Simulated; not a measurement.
# Timings for RbCaCl3: PBEsol and r²SCAN

The system is a crystal of composition RbCaCl3. A relaxation of cell and atoms at the r²SCAN+rVV10 level (5 atoms, 4×4×4 k mesh) needed 32 s, on 2 threads of an AMD EPYC 9R45 (Zen 5). Every run below took under a minute.

Starting cell: 5 atoms, space group R3m, edges of 5.326 Å, angles of 89.9°, 30.22 Å³ per atom. Relaxation of cell and atoms, run with an electronic-structure code. Settings: plane waves to 500 eV with PAW; a 4×4×4 k mesh; no spin polarisation. r²SCAN+rVV10 took 32 s on 2 threads of an AMD EPYC 9R45 (Zen 5). Result: relaxed volume 30.28 Å³/atom, gap 5.69 eV.

Starting cell: 5 atoms, space group R3m, edges of 5.344 Å, angles of 89.8°, 30.52 Å³ per atom. Relaxation of cell and atoms, run with an electronic-structure code. Settings: plane waves to 420 eV with PAW; a 4×4×4 k mesh; no spin polarisation. PBEsol took 4.0 s on 2 threads of an AMD EPYC 9R45 (Zen 5). Result: relaxed volume 30.22 Å³/atom, gap 4.94 eV.

The r²SCAN+rVV10 run was launched with `dft run input.yaml --threads 2 --pin off --max-ram 2211MiB --backend cpu --events-out ev --progress --plain --runs-dir out`.

Times are wall-clock times, each measured once on a host shared with other jobs, which makes it rough. The times of the program are those of a development build of December 2026. Gaps are read on the k mesh, which can miss the band edges. Results belong to these settings; their convergence is not shown here.
